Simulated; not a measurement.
# Si18H24 at 2 levels of theory: results, times and hardware

Si18H24 has 42 atoms, and is taken here with a charge of +1 and with spin multiplicity 2. A run at the PBE0-D4/def2-TZVP level (810 basis functions) finished in 40 s, on one NVIDIA H100 GPU and 2 threads of an AMD EPYC 7R13 (Zen 3). Every run below took under a minute.

Neighbour distances: Si–Si 2.35 to 2.37 Å, Si–H 1.51 Å. Single points, run with an electronic-structure code. Settings: def2-TZVP (810 functions); unrestricted; no search from other starts; density fitting. Each run used one NVIDIA H100 GPU and 2 threads of an AMD EPYC 7R13 (Zen 3).
- PBE-D4 (started from an earlier run): 21 s; energy −5222.79199 hartree
- PBE0-D4: 40 s; energy −5223.29228 hartree

No cost ratio is given, since the runs differ in settings.

The PBE0-D4 run was launched with `dft run in.yaml --threads 2 --pin off --events-out ev --progress --plain --max-ram 20480MiB --backend cuda --devices 0, --max-vram 18GiB`.

Each time is the wall time of a single run on a host shared with other jobs, which makes it rough. Other jobs may have used the GPU too. The times of the program are those of a development build of December 2026. The results hold for the settings shown, and need not be converged.
